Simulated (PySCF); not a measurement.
# C5H9O at 3 levels of theory: results, times and hardware

C5H9O (SMILES C=C([O-])C(C)C) has 15 atoms, and is taken here with a charge of −1 and with spin multiplicity 1. An NMR calculation at the B3LYP/pcSseg-1 level (147 basis functions) finished in 19 s in PySCF, on 1 thread of an Intel Xeon Platinum 8488C (Sapphire Rapids). Every run below took under a minute.

Neighbour distances: C–O 1.27 Å, C–C 1.36 to 1.56 Å, C–H 1.08 to 1.10 Å. NMR calculations, run with PySCF 2.14.0 (with in-house routines). Settings: pcSseg-1 (147 functions); density fitting. Each run used 1 thread of an Intel Xeon Platinum 8488C (Sapphire Rapids).

| Method | Mean C shielding (ppm) | Mean H shielding (ppm) | HOMO–LUMO gap (eV) | Wall time | Notes |
| --- | --- | --- | --- | --- | --- |
| OLYP | 121.1 | 30.36 | 4.08 | 13 s | continuum solvent, chloroform |
| B3LYP | 116.6 | 30.55 | 4.64 | 19 s | also field gradients and a triplet excitation |
| PBE0 | 122.4 | 30.45 | 5.18 | 16 s | also field gradients |

No ratio to OLYP is drawn for B3LYP or PBE0, since the runs differ in settings.

Each time is the wall time of a single run on a shared host, where other jobs can slow it. Results belong to these settings; their convergence is not shown here.
